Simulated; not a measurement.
# Timings for PrCl6: PBE, MP2 and more

PrCl6 has 7 atoms, and is taken here with a charge of −3 and with spin multiplicity 3, which need not be its ground state. A run at the MP2/def2-TZVP level (315 basis functions) finished in 3.6 min, on 4 threads of an Arm Neoverse V1, building on an earlier run.

Neighbour distances: Pr–Cl 2.80 to 2.81 Å. Single points, run with an electronic-structure code. Settings: def2-TZVP (315 functions); unrestricted; no search from other starts; core potential; started from an earlier run. Each run used 4 threads of an Arm Neoverse V1.

| Method | Energy (hartree) | Correlation energy (hartree) | Wall time | Notes |
| --- | --- | --- | --- | --- |
| PBE-D4 | −3277.44844 | – | 53 s |  |
| B97M-V | −3277.75668 | – | 13 min |  |
| r²SCAN-D4 | −3278.52304 | – | 5.4 min | also forces |
| CAM-B3LYP-D4 | −3278.68401 | – | 3.1 min |  |
| PBE0-D4 | −3277.65136 | – | 14 min | also forces |
| MP2 | −3274.84604 | −2.04144 | 3.6 min | 34 frozen orbitals |

No ratio to PBE-D4 is drawn for the higher levels, because of different settings or a start from an earlier run. The highest filled level lies above zero in at least one run, where the extra charge is then held only by the finite basis.

The MP2 run was launched with `dft run in.yaml --threads 4 --pin off --events-out ev --progress --plain --max-ram 6963MiB`.

Times are wall-clock times, each measured once on a shared host, where other jobs can slow it. The times of the program are those of a development build of December 2026. Results belong to these settings; their convergence is not shown here.
